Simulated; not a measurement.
TiSiH6O4: results and run times by method

TiSiH6O4 has 12 atoms, and is taken here as neutral and with spin multiplicity 1. A run at the CCSD(T)/def2-SVP level (135 basis functions) needed 70 s, on 2 threads of an Arm Neoverse V1. Every run below took under five minutes.

Neighbour distances include: Ti–Si 2.78 Å, Ti–O 1.76 to 2.23 Å, Si–O 1.79 to 1.82 Å, Ti–H 1.67 Å. Single points, computed with an electronic-structure code. Each run used 2 threads of an Arm Neoverse V1.

Method   Basis                       Energy (hartree)  Correlation energy (hartree)  Wall time  Notes
MP2      def2-TZVPP (314 functions)  −1442.11680       −1.53581                      23 s       14 frozen orbitals
CCSD(T)  def2-SVP (135 functions)    −1441.21776       −1.24360                      70 s       14 frozen orbitals

No ratio is drawn from the two times, since the runs differ in settings.

Another geometry was used too. Neighbour distances include: Ti–Si 2.75 Å, Ti–O 1.71 to 2.25 Å, Si–O 1.75 to 1.77 Å, Ti–H 1.64 Å. Single point, computed with an electronic-structure code. Settings: def2-SVP (135 functions); no search from other starts. r²SCAN-D4 took 6.3 s on 2 threads of an Arm Neoverse V1. Result: energy −1442.97239 hartree, HOMO–LUMO gap 1.43 eV.

The CCSD(T)/def2-SVP run was launched with:
    dft run input.yaml --threads 2 --pin off --max-ram 6090MiB --events-out events.jsonl --progress --plain --runs-dir runs

Each time is the wall time of a single run on a shared host, where other jobs can slow it. The program was a development build of December 2026, and later builds may differ in speed. Unless noted, its times include a search for a lower state from other starts. Results belong to these settings; their convergence is not shown here.
